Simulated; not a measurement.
Timings for CH7BGaN: BLYP, CCSD(T) and more

CH7BGaN (SMILES CB[NH][GaH2]) has 11 atoms, and is taken here as neutral and with spin multiplicity 1. A run at the CCSD(T)/def2-TZVPP level (239 basis functions) needed 2.6 min, on 4 threads of an Arm Neoverse V1. Every run below took under five minutes.

Neighbour distances include: Ga–N 1.85 Å, B–N 1.41 Å, B–C 1.57 Å, Ga–H 1.56 Å. Single points, run with an electronic-structure code. Hardware for each run: 4 threads of an Arm Neoverse V1.

Method      Basis                       Energy (hartree)  Correlation energy (hartree)  HOMO–LUMO gap (eV)  Dipole (D)  Wall time  Notes
BLYP-D4     def2-TZVPP (239 functions)  −2046.89007       –                             4.61                –           2.2 s
revPBE-D4   def2-TZVPP (239 functions)  −2046.70796       –                             4.69                –           2.1 s
B97M-V      def2-TZVPP (239 functions)  −2046.50647       –                             5.08                –           11 s
r²SCAN-D4   def2-TZVPP (239 functions)  −2046.78243       –                             5.21                0.97        5.5 s      also forces
HSE06-D4    def2-TZVPP (239 functions)  −2046.45652       –                             6.00                –           3.5 s
PBE0-D4     def2-TZVPP (239 functions)  −2046.46532       –                             6.77                –           3.2 s
r²SCANh-D4  def2-TZVPP (239 functions)  −2046.76745       –                             5.99                –           5.5 s
PBE-QIDH    def2-TZVPP (239 functions)  −2046.10757       –                             –                   –           6.0 s      12 frozen orbitals
MP2         def2-QZVPP (470 functions)  −2045.47774       −1.00556                      –                   –           24 s       12 frozen orbitals
RPA@PBE     def2-TZVPP (239 functions)  −2045.57282       −1.20715                      –                   –           6.0 s      12 frozen orbitals
CCSD(T)     def2-TZVPP (239 functions)  −2045.21410       −0.78860                      –                   –           2.6 min    12 frozen orbitals

At the same numerical settings on the same kind of machine, PBE-QIDH/def2-TZVPP took about 2.7 times as long as BLYP-D4/def2-TZVPP, RPA@PBE/def2-TZVPP about 2.7 times and CCSD(T)/def2-TZVPP about 70 times. No ratio to BLYP-D4/def2-TZVPP is drawn for r²SCAN-D4/def2-TZVPP or MP2/def2-QZVPP, since the runs differ in settings.

The CCSD(T)/def2-TZVPP run was launched with:
    dft run in.yaml --threads 4 --pin off --events-out ev --progress --plain --max-ram 10444MiB

Each time is the wall time of a single run on a host shared with other jobs, which makes it rough. The times of the program are those of a development build of December 2026. Unless noted, its times include a search for a lower state from other starts. Results belong to these settings; their convergence is not shown here.
